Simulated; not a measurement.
BAsO4 at 2 levels of theory: results, times and hardware

The system is a crystal of composition BAsO4. A relaxation of cell and atoms at the r²SCAN+rVV10 level (6 atoms, 6×6×6 k mesh) needed 50 s, on 2 threads of an Intel Xeon at 2.7 GHz. Every run below took under a minute.

Starting cell: 6 atoms, space group F-43m, edges of 5.215 Å, angles of 60°, 16.72 Å³ per atom. Relaxation of cell and atoms, computed with an electronic-structure code. Settings: plane waves to 500 eV with PAW; a 6×6×6 k mesh; no spin polarisation. r²SCAN+rVV10 took 50 s on 2 threads of an Intel Xeon at 2.7 GHz. Result: relaxed volume 16.81 Å³/atom, no gap.

Starting cell: 6 atoms, space group F-43m, edges of 4.598 Å, angles of 60°, 11.45 Å³ per atom. Relaxation of cell and atoms, run with an electronic-structure code. Settings: plane waves to 420 eV with PAW; a 6×6×6 k mesh; no spin polarisation. PBEsol took 40 s on 2 threads of an Intel Xeon at 2.7 GHz. Result: relaxed volume 16.72 Å³/atom, no gap.

The r²SCAN+rVV10 run was launched with:
    dft run input.yaml --threads 2 --pin off --max-ram 2211MiB --backend cpu --events-out ev --progress --plain --runs-dir out

Each time is the wall time of a single run on a host shared with other jobs, which makes it rough. The program was a development build of December 2026, and later builds may differ in speed. Results belong to these settings; their convergence is not shown here.
